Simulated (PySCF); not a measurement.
# What CAM-B3LYP and PBE0 cost for C6H12O

C6H12O (SMILES CC(C)(C)C1CO1) has 19 atoms, and is taken here as neutral and with spin multiplicity 1. An NMR calculation at the PBE0/pcSseg-1 level (179 basis functions) finished in 30 s in PySCF, on 1 thread of an Intel Xeon Platinum 8488C (Sapphire Rapids).

Neighbour distances: C–O 1.40 Å, C–C 1.46 to 1.53 Å, C–H 1.08 to 1.09 Å. NMR calculations, run with PySCF 2.14.0 (with in-house routines). Settings: density fitting. Each one ran with 1 thread of an Intel Xeon Platinum 8488C (Sapphire Rapids).

| Method | Basis | Mean C shielding (ppm) | Mean H shielding (ppm) | HOMO–LUMO gap (eV) | Wall time | Notes |
| --- | --- | --- | --- | --- | --- | --- |
| CAM-B3LYP | def2-SVPD (239 functions) | 160.7 | 30.60 | 10.56 | 52 s |  |
| PBE0 | pcSseg-1 (179 functions) | 151.4 | 30.42 | 9.10 | 30 s | also field gradients |
| ωB97X | pcSseg-1 (179 functions) | 154.6 | 30.47 | 13.68 | 27 s | continuum solvent, cyclohexane |

No ratio to CAM-B3LYP/def2-SVPD is drawn for PBE0/pcSseg-1 or ωB97X/pcSseg-1, since the runs differ in settings.

Each time is the wall time of a single run on a shared host, where other jobs can slow it. The results hold for the settings shown, and need not be converged.
